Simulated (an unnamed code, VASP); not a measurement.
# What r²SCAN cost for Sc2InSb3

The system is a crystal of composition Sc2InSb3. A run at the r²SCAN level (6 atoms, 12×12×4 k mesh) took 63 s in the unnamed code, on 1 thread of an Arm Neoverse V2.

Starting cell: 6 atoms, space group P-4m2, edges of 4.255, 4.255 and 8.329 Å, angles of 90°, 25.13 Å³ per atom. Relaxation of cell and atoms, computed with VASP 6.6.1. Settings: plane waves to 520 eV with PAW (In_d, Sb, Sc_sv); an 8×8×4 k mesh; no spin polarisation. PBE result: relaxed volume 25.04 Å³/atom, no gap.

Another cell: 6 atoms, space group P-3m1, edges of 4.184, 4.184 and 10.659 Å, angles of 90°, 90° and 120°, 26.93 Å³ per atom. Single point with forces and stress, run with the unnamed code. Settings: plane waves to 500 eV with PAW; a 12×12×4 k mesh; no spin polarisation. r²SCAN took 63 s on 1 thread of an Arm Neoverse V2. Result: no gap, pressure −0.7 GPa, largest force 0.161 eV/Å.

The r²SCAN run was launched with `dft run input.yaml --threads 1 --pin off --max-ram 2560MiB --backend cpu --events-out ev --progress --plain --runs-dir out`.

Times are wall-clock times, each measured once on a shared host, where other jobs can slow it. The times of the unnamed code are those of a development build of December 2026. Results belong to these settings; their convergence is not shown here.
